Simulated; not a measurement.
# How long does r²SCAN take for ZrB2?

The system is a crystal of composition ZrB2. A run at the r²SCAN level (6 atoms, 14×14×14 k mesh) took 48 s, on 1 thread of an Arm Neoverse V2. Every run below took under five minutes.

Cell: 6 atoms, space group I4_1/amd, edges of 6.020 Å, angles of 147.8°, 147.8° and 46.1°, 10.27 Å³ per atom. Single points with forces and stress, computed with an electronic-structure code. Settings: a 14×14×14 k mesh; no spin polarisation. Hardware for each run: 1 thread of an Arm Neoverse V2.

| Method | Basis | Gap (eV) | Pressure (GPa) | Largest force (eV/Å) | Wall time | Notes |
| --- | --- | --- | --- | --- | --- | --- |
| PBE | PAW, 420 eV | none | 0.0 | 0.004 | 2.3 min | also bands on a path, DOS, Bader charges, populations and fields on a grid |
| r²SCAN | PAW, 500 eV | none | 0.0 | 0.043 | 48 s |  |

No ratio is drawn from the two times, since the runs differ in settings.

The r²SCAN run was launched with `dft run input.yaml --threads 1 --pin off --max-ram 2560MiB --backend cpu --events-out ev --progress --plain --runs-dir out`.

Each time is the wall time of a single run on a shared host, where other jobs can slow it. The program was a development build of December 2026, and later builds may differ in speed. Results belong to these settings; their convergence is not shown here.
